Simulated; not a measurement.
# How long does r²SCAN take for GeSiClF?

GeSiClF (SMILES F[Si]#[Ge][Cl]) has 4 atoms, and is taken here as neutral and with spin multiplicity 1. A run at the r²SCAN-D4/def2-SVP level (82 basis functions) finished in 1.2 s, on 2 threads of an Arm Neoverse V2. Every run below took under ten seconds.

Neighbour distances: Ge–Cl 2.20 Å, Ge–Si 2.47 Å, Si–F 1.71 Å. Single points, run with an electronic-structure code. Hardware for each run: 2 threads of an Arm Neoverse V2.
- r²SCAN-D4 (def2-SVP, 82 functions; no search from other starts): 1.2 s; energy −2925.88130 hartree
- HF (STO-3G, 41 functions): 0.16 s; energy −2889.95030 hartree

No ratio is drawn from the two times, since the runs differ in settings.

The r²SCAN-D4/def2-SVP run was launched with `dft run input.yaml --threads 2 --pin off --max-ram 4350MiB --events-out events.jsonl --progress --plain --runs-dir runs`.

Each time is the wall time of a single run on a host shared with other jobs, which makes it rough. The program was a development build of December 2026, and later builds may differ in speed. Unless noted, its times include a search for a lower state from other starts. Results belong to these settings; their convergence is not shown here.
